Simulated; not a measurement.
# InGeSi2H: results and run times by method

InGeSi2H has 5 atoms, and is taken here as neutral and with spin multiplicity 1. A run at the r²SCAN-D4/def2-SVP level (99 basis functions) finished in 3.3 s, on 1 thread of an Intel Xeon 6975P-C (Granite Rapids). Every run below took under ten seconds.

Neighbour distances: In–Si 2.86 Å, Ge–Si 2.44 Å, Si–Si 2.50 Å. No bond of normal length joins InGeSi2 and H, which come within 2.39 Å. Single points, computed with an electronic-structure code. Each one ran with 1 thread of an Intel Xeon 6975P-C (Granite Rapids).

| Method | Basis | Energy (hartree) | HOMO–LUMO gap (eV) | Wall time | Notes |
| --- | --- | --- | --- | --- | --- |
| r²SCAN-D4 | def2-SVP (99 functions) | −2846.19225 | 0.90 | 3.3 s | no search from other starts; core potential |
| HF | STO-3G (64 functions) | −8306.13057 | – | 2.3 s |  |

No ratio is drawn from the two times, since the runs differ in settings.

The r²SCAN-D4/def2-SVP run was launched with `dft run input.yaml --threads 1 --pin off --max-ram 2610MiB --events-out events.jsonl --progress --plain --runs-dir runs`.

Each time is the wall time of a single run on a host shared with other jobs, which makes it rough. The times of the program are those of a development build of December 2026. Unless noted, its times include a search for a lower state from other starts. The results hold for the settings shown, and need not be converged.
